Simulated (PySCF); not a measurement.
# C4H4N2 at 2 levels of theory: results, times and hardware

C4H4N2 (SMILES N#CCC1C=N1) has 10 atoms, and is taken here as neutral and with spin multiplicity 1. An NMR calculation at the PBE0/pcSseg-1 level (122 basis functions) finished in 17 s in PySCF, on 1 thread of an Arm Neoverse V1. Every run below took under a minute.

Neighbour distances: C–N 1.14 to 1.50 Å, C–C 1.44 to 1.52 Å, C–H 1.06 to 1.09 Å. NMR calculations, computed with PySCF 2.14.0 (with in-house routines). Settings: density fitting. Each run used 1 thread of an Arm Neoverse V1.
- PBE (6-311+G(2d,p), 186 functions; continuum solvent, chloroform): 18 s; mean C shielding 97.6 ppm, mean H shielding 27.40 ppm, HOMO–LUMO gap 4.61 eV
- PBE0 (pcSseg-1, 122 functions; also field gradients and fields on a grid): 17 s; mean C shielding 99.0 ppm, mean H shielding 27.48 ppm, HOMO–LUMO gap 7.14 eV

No ratio is drawn from the two times, since the runs differ in settings.

Times are wall-clock times, each measured once on a shared host, where other jobs can slow it. Results belong to these settings; their convergence is not shown here.
